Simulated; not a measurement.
# How long does r²SCAN take for C4H4F2N2?

C4H4F2N2 (SMILES Cn1cnc(F)c1F) has 12 atoms, and is taken here as neutral and with spin multiplicity 1. A run at the r²SCAN-D4/def2-SVP level (132 basis functions) finished in 1.6 s, on 4 threads of an Arm Neoverse V1. Every run below took under ten seconds.

Neighbour distances: C–F 1.33 Å, C–N 1.31 to 1.44 Å, C–C 1.37 Å, C–H 1.07 to 1.09 Å. Single points, run with an electronic-structure code. Each run used 4 threads of an Arm Neoverse V1.
- r²SCAN-D4 (def2-SVP, 132 functions; no search from other starts): 1.6 s; energy −463.41187 hartree
- HF (STO-3G, 44 functions): 0.16 s; energy −455.47525 hartree

No cost ratio is given, since the runs differ in settings.

The r²SCAN-D4/def2-SVP run was launched with `dft run input.yaml --threads 4 --pin off --max-ram 7830MiB --events-out events.jsonl --progress --plain --runs-dir runs`.

Times are wall-clock times, each measured once on a host shared with other jobs, which makes it rough. The program was a development build of December 2026, and later builds may differ in speed. Unless noted, its times include a search for a lower state from other starts. Results belong to these settings; their convergence is not shown here.
